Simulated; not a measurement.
# How long does r²SCAN take for CH6AlNSi?

CH6AlNSi (SMILES [CH3][AlH-]1[NH+]=[SiH]1) has 10 atoms, and is taken here as neutral and with spin multiplicity 1. A run at the r²SCAN-D4/def2-SVP level (94 basis functions) took 2.6 s, on 2 threads of an Intel Xeon at 2.5 GHz (Skylake/Cascade Lake). Every run below took under ten seconds.

Neighbour distances include: Al–Si 2.46 Å, Si–N 1.71 Å, Al–N 1.86 Å, Al–C 1.99 Å. Single points, run with an electronic-structure code. Each one ran with 2 threads of an Intel Xeon at 2.5 GHz (Skylake/Cascade Lake).

| Method | Basis | Energy (hartree) | HOMO–LUMO gap (eV) | Wall time | Notes |
| --- | --- | --- | --- | --- | --- |
| r²SCAN-D4 | def2-SVP (94 functions) | −628.03594 | 3.55 | 2.6 s | no search from other starts |
| HF | STO-3G (34 functions) | −619.23997 | – | 0.52 s |  |

No ratio is drawn from the two times, since the runs differ in settings.

The r²SCAN-D4/def2-SVP run was launched with `dft run input.yaml --threads 2 --pin off --max-ram 4350MiB --events-out events.jsonl --progress --plain --runs-dir runs`.

Each time is the wall time of a single run on a shared host, where other jobs can slow it. The times of the program are those of a development build of December 2026. Unless noted, its times include a search for a lower state from other starts. The results hold for the settings shown, and need not be converged.
